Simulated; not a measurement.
# How long does CCSD(T) take for C5H7ClN2O?

C5H7ClN2O (SMILES COCn1nccc1Cl) has 16 atoms, and is taken here as neutral and with spin multiplicity 1. A run at the CCSD(T)/def2-SVP level (165 basis functions) needed 81 s, on 4 threads of an Arm Neoverse V1. Every run below took under five minutes.

Neighbour distances include: C–Cl 1.72 Å, C–O 1.39 to 1.42 Å, N–N 1.35 Å, C–N 1.34 to 1.46 Å. Single points, run with an electronic-structure code. Each one ran with 4 threads of an Arm Neoverse V1.
- MP2 (def2-TZVPP, 388 functions; 13 frozen orbitals): 17 s; energy −838.42189 hartree, correlation energy −1.65125 hartree
- CCSD(T) (def2-SVP, 165 functions; 13 frozen orbitals): 81 s; energy −837.61224 hartree, correlation energy −1.42741 hartree

No cost ratio is given, since the runs differ in settings.

Another geometry was used too. Neighbour distances include: C–Cl 1.71 Å, C–O 1.39 to 1.41 Å, N–N 1.33 Å, C–N 1.31 to 1.44 Å. Single point, computed with an electronic-structure code. Settings: def2-SVP (165 functions); no search from other starts. r²SCAN-D4 took 2.4 s on 4 threads of an Arm Neoverse V1. Result: energy −838.96764 hartree.

The CCSD(T)/def2-SVP run was launched with `dft run input.yaml --threads 4 --pin off --max-ram 7830MiB --events-out events.jsonl --progress --plain --runs-dir runs`.

Times are wall-clock times, each measured once on a host shared with other jobs, which makes it rough. The times of the program are those of a development build of December 2026. Unless noted, its times include a search for a lower state from other starts. The results hold for the settings shown, and need not be converged.
